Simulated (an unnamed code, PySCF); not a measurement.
# Timings for C5H9NO2: r²SCAN, CCSD(T) and more

C5H9NO2 (SMILES CNC(=O)C1COC1) has 17 atoms, and is taken here as neutral and with spin multiplicity 1. A run at the CCSD(T)/def2-SVP level (157 basis functions) took 81 s in the unnamed code, on 2 threads of an Intel Xeon at 2.7 GHz.

Neighbour distances include: C–O 1.22 to 1.43 Å, C–N 1.36 to 1.44 Å, C–C 1.52 to 1.54 Å, N–H 1.02 Å. Single points, run with the unnamed code. Hardware for each run: 2 threads of an Intel Xeon at 2.7 GHz.
- MP2 (def2-TZVPP, 374 functions; 8 frozen orbitals): 25 s; energy −400.38083 hartree, correlation energy −1.50158 hartree
- CCSD(T) (def2-SVP, 157 functions; 8 frozen orbitals): 81 s; energy −399.73475 hartree, correlation energy −1.31276 hartree

No ratio is drawn from the two times, since the runs differ in settings.

Another geometry was used too. Neighbour distances include: C–O 1.21 to 1.43 Å, C–N 1.35 to 1.44 Å, C–C 1.52 to 1.54 Å, N–H 1.01 Å. NMR calculation with field gradients, run with PySCF 2.14.0 (with in-house routines). Settings: pcSseg-1 (181 functions); density fitting; PBE0. Result: mean C shielding 108.8 ppm, mean H shielding 27.62 ppm, HOMO–LUMO gap 7.71 eV.

Neighbour distances include: C–O 1.21 to 1.43 Å, C–N 1.35 to 1.44 Å, C–C 1.52 to 1.54 Å, N–H 1.01 Å. Single point, computed with the unnamed code. Settings: def2-SVP (157 functions); no search from other starts. r²SCAN-D4 took 3.9 s on 2 threads of an Intel Xeon at 2.7 GHz. Result: energy −400.59824 hartree, HOMO–LUMO gap 5.70 eV.

The CCSD(T)/def2-SVP run was launched with `dft run input.yaml --threads 2 --pin off --max-ram 5220MiB --events-out events.jsonl --progress --plain --runs-dir runs`.

Times are wall-clock times, each measured once on a host shared with other jobs, which makes it rough. The unnamed code was a development build of December 2026, and later builds may differ in speed. Unless noted, its times include a search for a lower state from other starts. The results hold for the settings shown, and need not be converged.
